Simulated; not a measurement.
# What PBE and PBE0 cost for Ga4H4Se4

Ga4H4Se4 has 12 atoms, and is taken here as neutral and with spin multiplicity 3, which need not be its ground state. A run at the PBE0-D4/def2-TZVP level (408 basis functions) finished in 20 s, on one NVIDIA H100 GPU and 2 threads of an AMD EPYC 7R13 (Zen 3). Every run below took under a minute.

Neighbour distances: Ga–Se 2.50 to 2.51 Å, Ga–H 1.57 Å. Single points, run with an electronic-structure code. Settings: def2-TZVP (408 functions); unrestricted; no search from other starts; density fitting. Each one ran with one NVIDIA H100 GPU and 2 threads of an AMD EPYC 7R13 (Zen 3).

| Method | Energy (hartree) | Wall time | Notes |
| --- | --- | --- | --- |
| PBE-D4 | −17305.70790 | 8.0 s | started from an earlier run |
| r²SCAN-D4 | −17308.20799 | 35 s | started from an earlier run |
| PBE0-D4 | −17306.15734 | 20 s |  |

No ratio to PBE-D4 is drawn for r²SCAN-D4 or PBE0-D4, because of different settings or a start from an earlier run.

The PBE0-D4 run was launched with `dft run in.yaml --threads 2 --pin off --events-out ev --progress --plain --max-ram 32768MiB --backend cuda --devices 0, --max-vram 18GiB`.

Times are wall-clock times, each measured once on a shared host, where other jobs can slow it. Other jobs may have used the GPU too. The times of the program are those of a development build of December 2026. Results belong to these settings; their convergence is not shown here.
